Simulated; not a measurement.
# AlBSiH5O: results and run times by method

AlBSiH5O has 9 atoms, and is taken here with a charge of +1 and with spin multiplicity 1. A run at the CCSD(T)/def2-TZVPP level (216 basis functions) needed 35 s, on 2 threads of an Intel Xeon 6975P-C (Granite Rapids). Every run below took under a minute.

Neighbour distances include: Al–Si 2.50 Å, Al–O 1.90 Å, B–Si 1.99 Å, Al–B 2.26 Å. No bond of normal length joins AlBSiH3O and H2, which come within 2.08 Å. Single points, computed with an electronic-structure code. Settings: def2-TZVPP (216 functions). Each run used 2 threads of an Intel Xeon 6975P-C (Granite Rapids).

| Method | Energy (hartree) | Correlation energy (hartree) | HOMO–LUMO gap (eV) | Wall time | Notes |
| --- | --- | --- | --- | --- | --- |
| PBE-D4 | −634.38775 | – | – | 2.6 s |  |
| r²SCAN-D4 | −634.68873 | – | – | 5.5 s |  |
| B3LYP-D4 | −634.85556 | – | – | 4.0 s |  |
| PBE0-D4 | −634.44191 | – | 5.61 | 4.0 s |  |
| ωB97M-V | −634.71337 | – | – | 10 s |  |
| CCSD(T) | −633.71129 | −0.58787 | – | 35 s | 12 frozen orbitals |

At the same numerical settings on the same kind of machine, r²SCAN-D4 took about 2.1 times as long as PBE-D4, ωB97M-V about 3.8 times and CCSD(T) about 13 times.

The CCSD(T) run was launched with `dft run in.yaml --threads 2 --pin off --events-out ev --progress --plain --max-ram 4352MiB`.

Each time is the wall time of a single run on a host shared with other jobs, which makes it rough. The program was a development build of December 2026, and later builds may differ in speed. Unless noted, its times include a search for a lower state from other starts. Results belong to these settings; their convergence is not shown here.
